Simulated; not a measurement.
# Nb3Sn at 2 levels of theory: results, times and hardware

The system is a crystal of composition Nb3Sn. A relaxation of cell and atoms at the r²SCAN level (4 atoms, 4×4×4 k mesh) needed 22 s, on 1 thread of an Arm Neoverse V2.

Starting cell: 4 atoms, space group Fm-3m, edges of 4.813 Å, angles of 60°, 19.71 Å³ per atom. Relaxations of cell and atoms, run with an electronic-structure code. Settings: a 4×4×4 k mesh; no spin polarisation.
- PBE (plane waves to 420 eV with PAW): 8.5 s on 1 thread of an Arm Neoverse V1; relaxed volume 18.85 Å³/atom, no gap
- r²SCAN (plane waves to 500 eV with PAW): 22 s on 1 thread of an Arm Neoverse V2; relaxed volume 18.66 Å³/atom, no gap

No ratio is drawn from the two times, since the runs differ in hardware and settings.

The r²SCAN run was launched with `dft run input.yaml --threads 1 --pin off --max-ram 3072MiB --backend cpu --events-out ev --progress --plain --runs-dir out`.

Times are wall-clock times, each measured once on a host shared with other jobs, which makes it rough. The times of the program are those of a development build of December 2026. The results hold for the settings shown, and need not be converged.
